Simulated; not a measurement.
# B2P5: results and run times by method

The system is a crystal of composition B2P5. A run at the r²SCAN level (14 atoms, 8×12×4 k mesh) needed 3.4 min, on 1 thread of an Arm Neoverse V2.

Cell: 14 atoms, space group Pm, edges of 4.627, 3.243 and 16.387 Å, angles of 90°, 97.3° and 90°, 17.42 Å³ per atom. Single points with forces and stress, computed with an electronic-structure code. Settings: an 8×12×4 k mesh; no spin polarisation. Each one ran with 1 thread of an Arm Neoverse V2.

| Method | Basis | Gap (eV) | Pressure (GPa) | Largest force (eV/Å) | Wall time | Notes |
| --- | --- | --- | --- | --- | --- | --- |
| PBE | PAW, 420 eV | none | 0.0 | 0.009 | 11 min | also bands on a path, DOS, populations and fields on a grid |
| r²SCAN | PAW, 500 eV | 0.16 | −1.2 | 0.269 | 3.4 min |  |

No ratio is drawn from the two times, since the runs differ in settings.

The r²SCAN run was launched with `dft run input.yaml --threads 1 --pin off --max-ram 2560MiB --backend cpu --events-out ev --progress --plain --runs-dir out`.

Each time is the wall time of a single run on a host shared with other jobs, which makes it rough. The times of the program are those of a development build of December 2026. Gaps are read on the k mesh, which can miss the band edges. Results belong to these settings; their convergence is not shown here.
